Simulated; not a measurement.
# CH7N3W: results and run times by method

CH7N3W has 12 atoms, and is taken here as neutral and with spin multiplicity 3, which need not be its ground state. A run at the CCSD(T)/def2-SVP level (123 basis functions) finished in 1.8 min, on 2 threads of an Intel Xeon at 2.6 GHz (Ice Lake). Every run below took under five minutes.

Neighbour distances include: W–N 1.83 to 1.96 Å, W–C 2.12 Å, N–N 1.25 Å, W–H 1.69 Å. Single points, run with an electronic-structure code. Settings: unrestricted; core potential. Each one ran with 2 threads of an Intel Xeon at 2.6 GHz (Ice Lake).
- MP2 (def2-TZVPP, 278 functions; 4 frozen orbitals): 28 s; energy −272.95239 hartree, correlation energy −1.22566 hartree
- CCSD(T) (def2-SVP, 123 functions; 4 frozen orbitals): 1.8 min; energy −272.48263 hartree, correlation energy −1.02637 hartree

No ratio is drawn from the two times, since the runs differ in settings. ⟨S²⟩ of the unrestricted determinant reaches 2.40, against 2.00 for a pure spin state.

The CCSD(T)/def2-SVP run was launched with `dft run input.yaml --threads 2 --pin off --max-ram 5220MiB --events-out events.jsonl --progress --plain --runs-dir runs`.

Each time is the wall time of a single run on a shared host, where other jobs can slow it. The program was a development build of December 2026, and later builds may differ in speed. Unless noted, its times include a search for a lower state from other starts. The results hold for the settings shown, and need not be converged.
